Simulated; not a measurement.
The cost of calculations on C10H18Hf

C10H18Hf has 29 atoms, and is taken here with a charge of −1 and with spin multiplicity 2. A run at the HSE06-D4/def2-TZVP level (458 basis functions) needed 7.5 s, on one NVIDIA H100 GPU and 2 threads of an AMD EPYC 7R13 (Zen 3), building on an earlier run.

Neighbour distances: Hf–C 2.49 Å, C–C 1.43 to 1.50 Å, Hf–H 1.88 Å, C–H 1.11 Å. Single points, computed with an electronic-structure code. Settings: def2-TZVP (458 functions); unrestricted; no search from other starts; density fitting; core potential. Each one ran with one NVIDIA H100 GPU and 2 threads of an AMD EPYC 7R13 (Zen 3).

Method    Energy (hartree)  Wall time  Notes
PBE-D4    −439.55202        5.0 s      started from an earlier run
HSE06-D4  −439.55248        7.5 s      started from an earlier run
PBE0-D4   −439.58039        8.1 s

No ratio to PBE-D4 is drawn for HSE06-D4 or PBE0-D4, because of different settings or a start from an earlier run. The highest filled level lies above zero in at least one run, where the extra charge is then held only by the finite basis.

The HSE06-D4 run was launched with:
    dft run in.yaml --threads 2 --pin off --events-out ev --progress --plain --max-ram 22528MiB --backend cuda --devices 0, --max-vram 18GiB

Times are wall-clock times, each measured once on a shared host, where other jobs can slow it. Other jobs may have used the GPU too. The times of the program are those of a development build of December 2026. Results belong to these settings; their convergence is not shown here.
